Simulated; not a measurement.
The cost of calculations on Si2HCl3F2

Si2HCl3F2 (SMILES F[SiH](F)[Si](Cl)(Cl)Cl) has 8 atoms, and is taken here as neutral and with spin multiplicity 1. A run at the CCSD(T)/def2-TZVPP level (286 basis functions) needed 7.5 s, on one NVIDIA H100 GPU and 2 threads of an AMD EPYC 7R13 (Zen 3). Every run below took under a minute.

Neighbour distances: Si–Cl 2.03 to 2.04 Å, Si–Si 2.34 Å, Si–F 1.59 Å, Si–H 1.48 Å. Single points, run with an electronic-structure code. Hardware for each run: one NVIDIA H100 GPU and 2 threads of an AMD EPYC 7R13 (Zen 3).

Method      Basis                        Energy (hartree)  Correlation energy (hartree)  HOMO–LUMO gap (eV)  Dipole (D)  Wall time  Notes
LDA         def2-TZVPP (286 functions)   −2152.29683       –                             5.42                –           3.6 s
revPBE-D4   def2-TZVPP (286 functions)   −2159.89797       –                             5.63                –           4.4 s
B97M-V      def2-TZVPP (286 functions)   −2159.74898       –                             6.09                –           6.5 s
r²SCAN-D4   def2-TZVPP (286 functions)   −2160.10868       –                             6.12                0.97        4.1 s      also forces
HSE06-D4    def2-TZVPP (286 functions)   −2159.40536       –                             6.91                –           5.5 s
PBE0-D4     def2-TZVPP (286 functions)   −2159.44947       –                             7.68                –           5.5 s
r²SCANh-D4  def2-TZVPP (286 functions)   −2160.09065       –                             6.88                –           4.9 s
B2PLYP      def2-TZVPP (286 functions)   −2159.59538       –                             –                   –           4.1 s      27 frozen orbitals
MP2         cc-pV(Q+d)Z (460 functions)  −2157.75386       −1.41279                      –                   –           10 s       27 frozen orbitals
RPA@PBE     def2-TZVPP (286 functions)   −2158.22339       −2.03921                      –                   –           7.5 s      27 frozen orbitals
CCSD(T)     def2-TZVPP (286 functions)   −2157.67247       −1.39213                      –                   –           7.5 s      27 frozen orbitals

No ratio to LDA/def2-TZVPP is drawn for the higher levels, because of different settings or a GPU on a shared host.

The CCSD(T)/def2-TZVPP run was launched with:
    dft run in.yaml --threads 2 --pin off --events-out ev --progress --plain --max-ram 32768MiB --backend cuda --devices 0, --max-vram 18GiB

Each time is the wall time of a single run on a host shared with other jobs, which makes it rough. Other jobs may have used the GPU too. The program was a development build of December 2026, and later builds may differ in speed. Unless noted, its times include a search for a lower state from other starts. Results belong to these settings; their convergence is not shown here.
